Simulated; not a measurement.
# Timings for SiNH2OF: r²SCAN and PBE0

SiNH2OF (SMILES N[Si](=O)F) has 6 atoms, and is taken here as neutral and with spin multiplicity 3, which need not be its ground state. A run at the PBE0/def2-TZVPD level (178 basis functions) needed 36 s, on 1 thread of an Arm Neoverse V1.

Neighbour distances: Si–F 1.60 Å, Si–O 1.52 Å, Si–N 1.68 Å, N–H 1.01 Å. Single point, computed with an electronic-structure code. Settings: def2-TZVPD (178 functions); unrestricted. PBE0 took 36 s on 1 thread of an Arm Neoverse V1. Result: energy −520.19736 hartree.

Another geometry was used too. Neighbour distances: Si–F 1.60 Å, Si–O 1.50 Å, Si–N 1.69 Å, N–H 1.00 to 1.01 Å. Single point, computed with an electronic-structure code. Settings: def2-SVP (70 functions); unrestricted; no search from other starts. r²SCAN-D4 took 6.9 s on 1 thread of an Arm Neoverse V1. Result: energy −520.00223 hartree.

The PBE0/def2-TZVPD run was launched with `dft run input.yaml --threads 1 --pin off --max-ram 2610MiB --events-out events.jsonl --progress --plain --runs-dir runs`.

Each time is the wall time of a single run on a host shared with other jobs, which makes it rough. The times of the program are those of a development build of December 2026. Unless noted, its times include a search for a lower state from other starts. Results belong to these settings; their convergence is not shown here.
